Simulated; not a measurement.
# The cost of calculations on C2H7GaSi

C2H7GaSi (SMILES [SiH3]C[CH2][Ga]) has 11 atoms, and is taken here as neutral and with spin multiplicity 1. A run at the r²SCAN-D4/def2-SVP level (113 basis functions) needed 2.9 s, on 2 threads of an Arm Neoverse V1.

Neighbour distances include: Ga–C 2.15 Å, Si–C 1.90 Å, C–C 1.55 Å, Si–H 1.47 Å. Single points, run with an electronic-structure code. Hardware for each run: 2 threads of an Arm Neoverse V1.
- r²SCAN-D4 (def2-SVP, 113 functions; no search from other starts): 2.9 s; energy −2294.25033 hartree
- HF (STO-3G, 44 functions): 1.1 s; energy −2265.30001 hartree

No cost ratio is given, since the runs differ in settings.

The r²SCAN-D4/def2-SVP run was launched with `dft run input.yaml --threads 2 --pin off --max-ram 4350MiB --events-out events.jsonl --progress --plain --runs-dir runs`.

Each time is the wall time of a single run on a shared host, where other jobs can slow it. The times of the program are those of a development build of December 2026. Unless noted, its times include a search for a lower state from other starts. The results hold for the settings shown, and need not be converged.
